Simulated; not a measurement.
# Timings for C5H9FO2: r²SCAN, CCSD(T) and more

C5H9FO2 (SMILES COC1CC(F)CO1) has 17 atoms, and is taken here as neutral and with spin multiplicity 1. A run at the CCSD(T)/def2-SVP level (157 basis functions) took 5.7 min, on 2 threads of an AMD EPYC (Zen 3). Every run below took under ten minutes.

Neighbour distances: C–F 1.39 Å, C–O 1.40 to 1.42 Å, C–C 1.52 to 1.54 Å, C–H 1.10 to 1.11 Å. Single points, run with an electronic-structure code. Each one ran with 2 threads of an AMD EPYC (Zen 3).

| Method | Basis | Energy (hartree) | Correlation energy (hartree) | Wall time | Notes |
| --- | --- | --- | --- | --- | --- |
| MP2 | def2-TZVPP (374 functions) | −445.46276 | −1.55819 | 82 s | 8 frozen orbitals |
| CCSD(T) | def2-SVP (157 functions) | −444.71998 | −1.33750 | 5.7 min | 8 frozen orbitals |

No cost ratio is given, since the runs differ in settings.

Another geometry was used too. Neighbour distances: C–F 1.37 Å, C–O 1.40 to 1.41 Å, C–C 1.53 to 1.54 Å, C–H 1.09 to 1.10 Å. Single point, computed with an electronic-structure code. Settings: def2-SVP (157 functions); no search from other starts. r²SCAN-D4 took 11 s on 2 threads of an AMD EPYC (Zen 3). Result: energy −445.64526 hartree, HOMO–LUMO gap 7.86 eV.

The CCSD(T)/def2-SVP run was launched with `dft run input.yaml --threads 2 --pin off --max-ram 5220MiB --events-out events.jsonl --progress --plain --runs-dir runs`.

Each time is the wall time of a single run on a host shared with other jobs, which makes it rough. The times of the program are those of a development build of December 2026. Unless noted, its times include a search for a lower state from other starts. The results hold for the settings shown, and need not be converged.
